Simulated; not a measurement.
# Timings for MoH: PBE, CCSDT(Q) and more

MoH has 2 atoms, and is taken here with a charge of +1 and with spin multiplicity 7, which need not be its ground state. A run at the CCSDT(Q)/def2-TZVPP level (70 basis functions) needed 17 s, on 1 thread of an Arm Neoverse V2. Every run below took under a minute.

Neighbour distances: Mo–H 1.67 Å. Single points, run with an electronic-structure code. Settings: core potential.

| Method | Basis | Energy (hartree) | Correlation energy (hartree) | Wall time | Hardware | Notes |
| --- | --- | --- | --- | --- | --- | --- |
| PBE | def2-TZVPP (70 functions) | −68.33530 | – | 1.1 s | 1 thread, Arm Neoverse V2 | unrestricted |
| r²SCAN | def2-TZVPP (70 functions) | −68.36838 | – | 2.5 s | 1 thread, Arm Neoverse V2 | unrestricted; also forces |
| HF | def2-TZVPP (70 functions) | −67.80291 | – | 0.24 s | 1 thread, Arm Neoverse V2 | unrestricted |
| B3LYP | def2-TZVPP (70 functions) | −68.33840 | – | 1.3 s | 1 thread, Arm Neoverse V2 | unrestricted |
| BHLYP | def2-TZVPP (70 functions) | −68.22757 | – | 1.4 s | 1 thread, Arm Neoverse V2 | unrestricted |
| PBE0 | def2-TZVPP (70 functions) | −68.32213 | – | 1.4 s | 1 thread, Arm Neoverse V2 | unrestricted; also forces |
| B2PLYP | def2-TZVPP (70 functions) | −68.14374 | – | 1.8 s | 1 thread, Arm Neoverse V2 | 4 frozen orbitals; unrestricted |
| MP2 | def2-TZVP (46 functions) | −67.85175 | −0.05280 | 0.30 s | 1 thread, Arm Neoverse V2 | 4 frozen orbitals; restricted open-shell |
| RPA@PBE | def2-TZVPP (70 functions) | −67.95693 | −0.16322 | 2.0 s | 1 thread, Arm Neoverse V2 | 4 frozen orbitals; unrestricted |
| SC-NEVPT2(6,9) | def2-SVP (36 functions) | −67.81876 | – | 1.3 s | 1 thread, Arm Neoverse V2 | frozen core; restricted open-shell; no search from other starts; also forces |
| CCSD(T) | def2-TZVPP (70 functions) | −67.87979 | −0.07687 | 12 s | 1 × NVIDIA H100 + 2 threads, AMD EPYC 7R13 (Zen 3) | 4 frozen orbitals; unrestricted |
| CCSD(T) | def2-QZVPP (111 functions) | −67.88558 | −0.08134 | 4.4 s | 1 × NVIDIA H100 + 2 threads, AMD EPYC 7R13 (Zen 3) | 4 frozen orbitals; unrestricted |
| CCSDT(Q) | def2-TZVPP (70 functions) | −67.88001 | −0.07709 | 17 s | 1 thread, Arm Neoverse V2 | 4 frozen orbitals; unrestricted |

No ratio to PBE/def2-TZVPP is drawn for the higher levels, because of different hardware or settings or searches for a lower state. CCSDT(Q)/def2-TZVPP lies 0.22 millihartree below CCSD(T)/def2-TZVPP.

The CCSDT(Q)/def2-TZVPP run was launched with `dft run in.yaml --threads 1 --pin off --events-out ev --progress --plain --max-ram 2393MiB`.

Each time is the wall time of a single run on a shared host, where other jobs can slow it. Other jobs may have used the GPU too. The times of the program are those of a development build of December 2026. Unless noted, its times include a search for a lower state from other starts. The results hold for the settings shown, and need not be converged.
